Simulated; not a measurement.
# C3H10OSn: results and run times by method

C3H10OSn has 15 atoms, and is taken here as neutral and with spin multiplicity 1. A run at the r²SCAN-D4/def2-SVP level (132 basis functions) finished in 3.6 s, on 2 threads of an Intel Xeon at 2.7 GHz. Every run below took under ten seconds.

Neighbour distances include: Sn–O 2.55 Å, C–O 1.41 to 1.42 Å, C–C 1.51 Å, Sn–H 1.81 to 1.82 Å. Single points, run with an electronic-structure code. Each one ran with 2 threads of an Intel Xeon at 2.7 GHz.

| Method | Basis | Energy (hartree) | Wall time | Notes |
| --- | --- | --- | --- | --- |
| r²SCAN-D4 | def2-SVP (132 functions) | −409.62887 | 3.6 s | no search from other starts; core potential |
| HF | STO-3G (57 functions) | −6155.11276 | 0.92 s |  |

No cost ratio is given, since the runs differ in settings.

The r²SCAN-D4/def2-SVP run was launched with `dft run input.yaml --threads 2 --pin off --max-ram 4350MiB --events-out events.jsonl --progress --plain --runs-dir runs`.

Each time is the wall time of a single run on a shared host, where other jobs can slow it. The program was a development build of December 2026, and later builds may differ in speed. Unless noted, its times include a search for a lower state from other starts. Results belong to these settings; their convergence is not shown here.
